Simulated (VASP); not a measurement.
# TlOCl at 2 levels of theory: results, times and hardware

The system is a crystal of composition TlOCl. A run at the PBE0 level (6 atoms, 3×3×2 k mesh) needed 23 min in VASP, with 1 MPI rank on an AMD EPYC 7R13 (Zen 3).

Cell: 6 atoms, space group P4/nmm, edges of 3.741, 3.741 and 7.741 Å, angles of 90°, 18.06 Å³ per atom. Single point with forces and stress, computed with VASP 6.6.1. Settings: plane waves to 520 eV with PAW (Cl, O, Tl_d); a 3×3×2 k mesh; no spin polarisation. PBE0 took 23 min with 1 MPI rank on an AMD EPYC 7R13 (Zen 3). Result: gap 1.07 eV, pressure 1.8 GPa, largest force 0.365 eV/Å.

The time of PBE0 includes a first step with PBE, which took 19 s. A busy host probably lengthened the run of PBE0.

Another cell: 6 atoms, space group P4/nmm, edges of 3.814, 3.814 and 7.225 Å, angles of 90°, 17.51 Å³ per atom. Single point with forces and stress, run with VASP 6.6.1. Settings: plane waves to 520 eV with PAW (Cl, O, Tl_d); a 7×7×4 k mesh; no spin polarisation. r²SCAN took 2.3 min with 1 MPI rank on an Intel Xeon 6975P-C (Granite Rapids). Result: no gap, pressure 1.3 GPa, largest force 1.083 eV/Å.

The forces show that the atoms are well away from equilibrium. The time of r²SCAN includes a first step with PBE, which took 32 s.

Each step of the PBE0 run was launched with `mpirun -np 1 vasp_std > vasp.out`.

Times are wall-clock times, each measured once on a host shared with other jobs, which makes it rough. Gaps are read on the k mesh, which can miss the band edges. Results belong to these settings; their convergence is not shown here.
